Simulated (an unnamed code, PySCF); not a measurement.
# What r²SCAN and CCSD(T) cost for C4H4N4

C4H4N4 (SMILES Cn1ncc(C#N)n1) has 12 atoms, and is taken here as neutral and with spin multiplicity 1. A run at the CCSD(T)/def2-SVP level (132 basis functions) needed 21 s in the unnamed code, on 4 threads of an Arm Neoverse V2.

Neighbour distances: N–N 1.32 to 1.33 Å, C–N 1.16 to 1.45 Å, C–C 1.42 to 1.43 Å, C–H 1.09 to 1.10 Å. Single points, run with the unnamed code. Each one ran with 4 threads of an Arm Neoverse V2.
- MP2 (def2-TZVPP, 304 functions; 8 frozen orbitals): 6.3 s; energy −373.09845 hartree, correlation energy −1.42261 hartree
- CCSD(T) (def2-SVP, 132 functions; 8 frozen orbitals): 21 s; energy −372.49519 hartree, correlation energy −1.24336 hartree

No ratio is drawn from the two times, since the runs differ in settings.

Another geometry was used too. Neighbour distances: N–N 1.30 to 1.31 Å, C–N 1.15 to 1.43 Å, C–C 1.40 to 1.41 Å, C–H 1.07 to 1.09 Å. NMR calculation with field gradients and fields on a grid, run with PySCF 2.14.0 (with in-house routines). Settings: pcSseg-1 (156 functions); density fitting; PBE0. Result: mean C shielding 78.7 ppm, mean H shielding 26.46 ppm, HOMO–LUMO gap 6.95 eV.

Neighbour distances: N–N 1.30 to 1.31 Å, C–N 1.15 to 1.43 Å, C–C 1.40 to 1.41 Å, C–H 1.07 to 1.09 Å. Single point, run with the unnamed code. Settings: def2-SVP (132 functions); no search from other starts. r²SCAN-D4 took 1.7 s on 4 threads of an Arm Neoverse V2. Result: energy −373.30214 hartree.

The CCSD(T)/def2-SVP run was launched with `dft run input.yaml --threads 4 --pin off --max-ram 7830MiB --events-out events.jsonl --progress --plain --runs-dir runs`.

Times are wall-clock times, each measured once on a host shared with other jobs, which makes it rough. The times of the unnamed code are those of a development build of December 2026. Unless noted, its times include a search for a lower state from other starts. The results hold for the settings shown, and need not be converged.
